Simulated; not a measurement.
How long does r²SCAN take for VAu?

The system is a crystal of composition VAu. A relaxation of cell and atoms at the r²SCAN level (2 atoms, 24×24×24 k mesh) needed 11 min, on 4 threads of an Intel Xeon Platinum 8259CL (Cascade Lake).

Starting cell: 2 atoms, space group R-3m, edges of 4.890 Å, angles of 33.5°, 15.89 Å³ per atom. Relaxations of cell and atoms, run with an electronic-structure code. Further output: populations. Settings: a 24×24×24 k mesh; spin-polarised.

Method  Basis        Relaxed volume (Å³/atom)  Gap (eV)  Net moment (μB)  Wall time  Hardware                                              Notes
PBE     PAW, 420 eV  15.73                     none      0.00             6.6 min    1 thread, Intel Xeon 6975P-C (Granite Rapids)         also fields on a grid
r²SCAN  PAW, 500 eV  16.34                     none      2.17             11 min     4 threads, Intel Xeon Platinum 8259CL (Cascade Lake)

No ratio is drawn from the two times, since the runs differ in hardware and settings.

The r²SCAN run was launched with:
    dft run input.yaml --threads 4 --pin off --max-ram 10240MiB --backend cpu --events-out ev --progress --plain --runs-dir out

Times are wall-clock times, each measured once on a host shared with other jobs, which makes it rough. The program was a development build of December 2026, and later builds may differ in speed. With spin, its times can include a search for a lower state. Some runs may not have reached the lowest state. The results hold for the settings shown, and need not be converged.
